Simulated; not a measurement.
Si2H6SO at 2 levels of theory: results, times and hardware

Si2H6SO (SMILES [SiH3]O[SiH2]S) has 10 atoms, and is taken here as neutral and with spin multiplicity 3, which need not be its ground state. A run at the PBE0/def2-TZVPD level (226 basis functions) needed 34 s, on 1 thread of an Intel Xeon Platinum 8488C (Sapphire Rapids).

Neighbour distances: Si–S 2.16 Å, Si–O 1.65 to 1.66 Å, S–H 1.35 Å, Si–H 1.48 to 1.49 Å. Single point, run with an electronic-structure code. Settings: def2-TZVPD (226 functions); unrestricted. PBE0 took 34 s on 1 thread of an Intel Xeon Platinum 8488C (Sapphire Rapids). Result: energy −1055.50985 hartree.

Another geometry was used too. Neighbour distances: Si–S 2.13 Å, Si–O 1.63 to 1.64 Å, S–H 1.34 Å, Si–H 1.48 to 1.49 Å. Single point, computed with an electronic-structure code. Settings: cc-pVTZ (216 functions); unrestricted. PBE-D3(BJ)-ATM took 21 s on 2 threads of an Intel Xeon Platinum 8559C (Emerald Rapids). Result: energy −1055.41350 hartree.

The PBE0/def2-TZVPD run was launched with:
    dft run input.yaml --threads 1 --pin off --max-ram 2610MiB --events-out events.jsonl --progress --plain --runs-dir runs

Each time is the wall time of a single run on a shared host, where other jobs can slow it. The times of the program are those of a development build of December 2026. Unless noted, its times include a search for a lower state from other starts. Results belong to these settings; their convergence is not shown here.
